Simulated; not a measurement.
# The cost of calculations on C5H9BSi

C5H9BSi (SMILES BC1=C([SiH3])CC=C1) has 16 atoms, and is taken here as neutral and with spin multiplicity 1. A run at the r²SCAN-D4/def2-SVP level (147 basis functions) needed 9.6 s, on 2 threads of an AMD EPYC (Zen 3).

Neighbour distances include: Si–C 1.87 Å, C–C 1.34 to 1.50 Å, B–C 1.53 Å, Si–H 1.46 to 1.47 Å. Single points, computed with an electronic-structure code. Hardware for each run: 2 threads of an AMD EPYC (Zen 3).
- r²SCAN-D4 (def2-SVP, 147 functions; no search from other starts): 9.6 s; energy −509.81130 hartree, HOMO–LUMO gap 3.02 eV
- HF (STO-3G, 48 functions): 1.4 s; energy −502.19329 hartree

No cost ratio is given, since the runs differ in settings.

The r²SCAN-D4/def2-SVP run was launched with `dft run input.yaml --threads 2 --pin off --max-ram 5220MiB --events-out events.jsonl --progress --plain --runs-dir runs`.

Times are wall-clock times, each measured once on a host shared with other jobs, which makes it rough. The program was a development build of December 2026, and later builds may differ in speed. Unless noted, its times include a search for a lower state from other starts. Results belong to these settings; their convergence is not shown here.
